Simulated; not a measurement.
# What r²SCAN and CCSD(T) cost for C4H5BF2O2

C4H5BF2O2 (SMILES CC(=CB(F)F)OC=O) has 14 atoms, and is taken here as neutral and with spin multiplicity 1. A run at the CCSD(T)/def2-SVP level (151 basis functions) needed 66 s, on 4 threads of an Arm Neoverse V1. Every run below took under five minutes.

Neighbour distances include: C–O 1.20 to 1.40 Å, B–F 1.33 Å, C–C 1.35 to 1.49 Å, B–C 1.54 Å. Single points, computed with an electronic-structure code. Each one ran with 4 threads of an Arm Neoverse V1.
- MP2 (def2-TZVPP, 349 functions; 9 frozen orbitals): 11 s; energy −529.70783 hartree, correlation energy −1.68621 hartree
- CCSD(T) (def2-SVP, 151 functions; 9 frozen orbitals): 66 s; energy −528.80694 hartree, correlation energy −1.41774 hartree

No cost ratio is given, since the runs differ in settings.

Another geometry was used too. Neighbour distances include: C–O 1.19 to 1.39 Å, B–F 1.32 Å, C–C 1.34 to 1.49 Å, B–C 1.54 Å. Single point, computed with an electronic-structure code. Settings: def2-SVP (151 functions); no search from other starts. r²SCAN-D4 took 2.2 s on 4 threads of an Arm Neoverse V1. Result: energy −529.87539 hartree.

The CCSD(T)/def2-SVP run was launched with `dft run input.yaml --threads 4 --pin off --max-ram 7830MiB --events-out events.jsonl --progress --plain --runs-dir runs`.

Times are wall-clock times, each measured once on a host shared with other jobs, which makes it rough. The program was a development build of December 2026, and later builds may differ in speed. Unless noted, its times include a search for a lower state from other starts. The results hold for the settings shown, and need not be converged.
